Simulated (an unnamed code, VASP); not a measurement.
# How long does r²SCAN take for Na?

The system is a crystal of composition Na. A relaxation of cell and atoms at the r²SCAN level (5 atoms, 8×8×4 k mesh) needed 5.6 min in the unnamed code, on 1 thread of an Intel Xeon at 2.7 GHz.

Starting cell: 5 atoms, space group P4/mmm, edges of 5.300, 5.300 and 10.064 Å, angles of 90°, 56.54 Å³ per atom. Relaxation of cell and atoms, run with the unnamed code. Further output: fields on a grid. Settings: plane waves to 500 eV with PAW; an 8×8×4 k mesh; no spin polarisation. r²SCAN took 5.6 min on 1 thread of an Intel Xeon at 2.7 GHz. Result: relaxed volume 42.85 Å³/atom, no gap.

Starting cell: 5 atoms, space group P4/mmm, edges of 4.862, 4.862 and 8.732 Å, angles of 90°, 41.28 Å³ per atom. Relaxation of cell and atoms, computed with VASP 6.6.1. Settings: plane waves to 600 eV with PAW (Na_pv); an 8×8×4 k mesh; no spin polarisation; PBEsol. Result: relaxed volume 41.23 Å³/atom, no gap.

The r²SCAN run was launched with `dft run input.yaml --threads 1 --pin off --max-ram 2560MiB --backend cpu --events-out ev --progress --plain --runs-dir out`.

Each time is the wall time of a single run on a shared host, where other jobs can slow it. The unnamed code was a development build of December 2026, and later builds may differ in speed. Results belong to these settings; their convergence is not shown here.
